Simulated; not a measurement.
# SiN2H5 at 5 levels of theory: results, times and hardware

SiN2H5 has 8 atoms, and is taken here as neutral and with spin multiplicity 2. A run at the MP2/def2-TZVP level (129 basis functions) needed 2.2 s, on 1 thread of an Intel Xeon Platinum 8488C (Sapphire Rapids).

Neighbour distances: Si–N 1.75 Å, N–N 1.41 Å, Si–H 1.50 to 1.51 Å, N–H 1.02 Å. Single points, computed with an electronic-structure code. Settings: def2-TZVP (129 functions); unrestricted. Each run used 1 thread of an Intel Xeon Platinum 8488C (Sapphire Rapids).
- PBE: 2.6 s; energy −401.70122 hartree
- r²SCAN: 4.8 s; energy −401.89436 hartree
- HF: 1.5 s; energy −400.72915 hartree
- B3LYP: 3.3 s; energy −402.01045 hartree
- MP2 (7 frozen orbitals): 2.2 s; energy −401.24775 hartree, correlation energy −0.51859 hartree

No ratio to PBE is drawn for r²SCAN, B3LYP or MP2, because of searches for a lower state.

The MP2 run was launched with `dft run molecule.yaml --threads 1 --pin off --max-ram 3480MiB --events-out events.jsonl --progress --plain --runs-dir runs`.

Times are wall-clock times, each measured once on a host shared with other jobs, which makes it rough. The times of the program are those of a development build of December 2026. Unless noted, its times include a search for a lower state from other starts. Results belong to these settings; their convergence is not shown here.
